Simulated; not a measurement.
# Timings for SiPSO: HF and r²SCAN

SiPSO has 4 atoms, and is taken here with a charge of −1 and with spin multiplicity 3, which need not be its ground state. A run at the r²SCAN-D4/def2-SVPD level (98 basis functions) needed 20 s, on 1 thread of an Intel Xeon at 2.5 GHz (Skylake/Cascade Lake). Every run below took under a minute.

Neighbour distances: P–S 2.10 Å, Si–S 2.34 Å, Si–P 2.27 Å, P–O 1.49 Å. Single points, run with an electronic-structure code. Settings: unrestricted. Each run used 1 thread of an Intel Xeon at 2.5 GHz (Skylake/Cascade Lake).
- r²SCAN-D4 (def2-SVPD, 98 functions; no search from other starts): 20 s; energy −1103.83490 hartree
- HF (STO-3G, 32 functions): 8.6 s; energy −1089.30318 hartree

No ratio is drawn from the two times, since the runs differ in settings. A busy host probably lengthened the runs of r²SCAN-D4/def2-SVPD and HF/STO-3G.

The r²SCAN-D4/def2-SVPD run was launched with `dft run input.yaml --threads 1 --pin off --max-ram 2610MiB --events-out events.jsonl --progress --plain --runs-dir runs`.

Times are wall-clock times, each measured once on a shared host, where other jobs can slow it. The times of the program are those of a development build of December 2026. Unless noted, its times include a search for a lower state from other starts. The results hold for the settings shown, and need not be converged.
